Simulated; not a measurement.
# Al31N33 at 2 levels of theory: results, times and hardware

The system is a supercell of composition Al31N33 with a charge of −1 per cell. A run at the HSE06 level (64 atoms, 1×1×1 shifted k mesh) needed 6.2 min, on 7 threads of an Arm Neoverse V2.

Starting cell: 64 atoms, edges of 8.755 Å, angles of 90°, 10.49 Å³ per atom. Relaxation of the atoms, computed with an electronic-structure code. Further output: populations. Settings: plane waves to 420 eV with PAW; a 1×1×1 shifted k mesh; spin-polarised; symmetry off. PBEsol took 2.6 min on 7 threads of an Arm Neoverse V2. Result: gap 0.79 eV, net moment 1.00 μB.

Cell: 64 atoms, edges of 8.755 Å, angles of 90°, 10.49 Å³ per atom. Its atoms' positions may differ from those above. Single point with forces, populations and analysis of states, run with an electronic-structure code. Settings: plane waves to 420 eV with PAW; a 1×1×1 shifted k mesh; spin-polarised; symmetry off. HSE06 took 6.2 min on 7 threads of an Arm Neoverse V2. Result: gap 1.88 eV, largest force 0.808 eV/Å, net moment 1.00 μB.

The forces show that the atoms are well away from equilibrium.

The HSE06 run was launched with `dft run in.yaml --threads 7 --pin off --max-ram 13300MiB --runs-dir r --events-out ev --progress --plain`.

Times are wall-clock times, each measured once on a shared host, where other jobs can slow it. The times of the program are those of a development build of December 2026. With spin, its times can include a search for a lower state. Gaps lie between the cell's highest filled and lowest empty level on the k mesh. The 1×1×1 mesh is coarse, and a denser one would cost more. Some runs may not have reached the lowest state. Results belong to these settings; their convergence is not shown here.
